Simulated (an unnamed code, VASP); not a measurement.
# The cost of calculations on KSrI3

The system is a crystal of composition KSrI3. A relaxation of cell and atoms at the r²SCAN+rVV10 level (10 atoms, 4×4×4 k mesh) needed 4.0 min in the unnamed code, on 4 threads of an Intel Xeon at 2.5 GHz (Skylake/Cascade Lake).

Starting cell: 10 atoms, space group R3c, edges of 8.839 Å, angles of 57.9°, 46.48 Å³ per atom. Relaxation of cell and atoms, run with the unnamed code. Settings: plane waves to 500 eV with PAW; a 4×4×4 k mesh; no spin polarisation. r²SCAN+rVV10 took 4.0 min on 4 threads of an Intel Xeon at 2.5 GHz (Skylake/Cascade Lake). Result: relaxed volume 46.95 Å³/atom, gap 4.64 eV.

The cell is the same as at the start above. Single point with forces and stress, run with VASP 6.6.1. Settings: plane waves to 500 eV with PAW (I, K_sv, Sr_sv); a 4×4×4 k mesh; no spin polarisation; PBEsol. Result: gap 4.00 eV, pressure 0.0 GPa.

The r²SCAN+rVV10 run was launched with `dft run input.yaml --threads 4 --pin off --max-ram 4608MiB --backend cpu --events-out ev --progress --plain --runs-dir out`.

Each time is the wall time of a single run on a host shared with other jobs, which makes it rough. The unnamed code was a development build of December 2026, and later builds may differ in speed. Gaps are read on the k mesh, which can miss the band edges. The results hold for the settings shown, and need not be converged.
